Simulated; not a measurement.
# Timings for SiH2SOF: HF and r²SCAN

SiH2SOF (SMILES F[SiH2]O[S-]) has 6 atoms, and is taken here with a charge of −1 and with spin multiplicity 1. A run at the r²SCAN-D4/def2-SVPD level (113 basis functions) needed 1.9 s, on 2 threads of an Arm Neoverse V1. Every run below took under ten seconds.

Neighbour distances: S–O 1.76 Å, Si–F 1.63 Å, Si–O 1.57 Å, Si–H 1.46 Å. Single points, computed with an electronic-structure code. Each run used 2 threads of an Arm Neoverse V1.
- r²SCAN-D4 (def2-SVPD, 113 functions; no search from other starts): 1.9 s; energy −863.59569 hartree
- HF (STO-3G, 30 functions): 0.12 s; energy −851.63245 hartree

No cost ratio is given, since the runs differ in settings.

The r²SCAN-D4/def2-SVPD run was launched with `dft run input.yaml --threads 2 --pin off --max-ram 4350MiB --events-out events.jsonl --progress --plain --runs-dir runs`.

Each time is the wall time of a single run on a host shared with other jobs, which makes it rough. The times of the program are those of a development build of December 2026. Unless noted, its times include a search for a lower state from other starts. The results hold for the settings shown, and need not be converged.
